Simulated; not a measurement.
# What PBE and PBE0 cost for C10H23BO2

C10H23BO2 (SMILES CCCCCCCCCCB(O)O) has 36 atoms, and is taken here as neutral and with spin multiplicity 3, which need not be its ground state. A run at the PBE0-D4/def2-TZVP level (541 basis functions) finished in 3.3 min, on 4 threads of an Arm Neoverse N1. Every run below took under five minutes.

Neighbour distances include: B–O 1.38 Å, C–C 1.53 to 1.54 Å, B–C 1.58 Å, O–H 0.97 Å. Single points, run with an electronic-structure code. Settings: def2-TZVP (541 functions); unrestricted; no search from other starts. Each one ran with 4 threads of an Arm Neoverse N1.

| Method | Energy (hartree) | Wall time | Notes |
| --- | --- | --- | --- |
| PBE-D4 | −569.56394 | 58 s | started from an earlier run |
| PBE0-D4 | −569.61554 | 3.3 min |  |

No ratio is drawn from the two times, since the runs differ in settings.

The PBE0-D4 run was launched with `dft run in.yaml --threads 4 --pin off --events-out ev --progress --plain --max-ram 9574MiB`.

Times are wall-clock times, each measured once on a host shared with other jobs, which makes it rough. The times of the program are those of a development build of December 2026. Results belong to these settings; their convergence is not shown here.
